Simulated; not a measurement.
How long does HSE06 take for Si11O23F?

The system is a supercell of composition Si11O23F with a charge of −2 per cell. A run at the HSE06 level (35 atoms, 1×1×1 shifted k mesh) needed 39 s, on one NVIDIA H100 GPU and 4 threads of an AMD EPYC 7R13 (Zen 3). Every run below took under a minute.

Cell: 35 atoms, edges of 9.902, 9.902 and 5.443 Å, angles of 90°, 90° and 120°, 13.20 Å³ per atom. Single points with forces, populations and analysis of states, run with an electronic-structure code. Settings: a 1×1×1 shifted k mesh; spin-polarised; symmetry off.

Method  Basis        Gap (eV)  Largest force (eV/Å)  Net moment (μB)  Wall time  Hardware
r²SCAN  PAW, 500 eV  0.24      0.476                 1.00             44 s       4 threads, AMD EPYC 7R13 (Zen 3)
HSE06   PAW, 420 eV  0.76      1.485                 1.00             39 s       1 × NVIDIA H100 + 4 threads, AMD EPYC 7R13 (Zen 3)

No cost ratio is given, since the runs differ in hardware and settings.

The HSE06 run was launched with:
    dft run in.yaml --threads 4 --pin off --max-ram 38950MiB --runs-dir r --events-out ev --progress --plain --backend cuda --devices 0, --max-vram 37GiB

Each time is the wall time of a single run on a shared host, where other jobs can slow it. Other jobs may have used the GPU too. The times of the program are those of a development build of December 2026. With spin, its times can include a search for a lower state. Gaps lie between the cell's highest filled and lowest empty level on the k mesh. The 1×1×1 mesh is coarse, and a denser one would cost more. The results hold for the settings shown, and need not be converged.
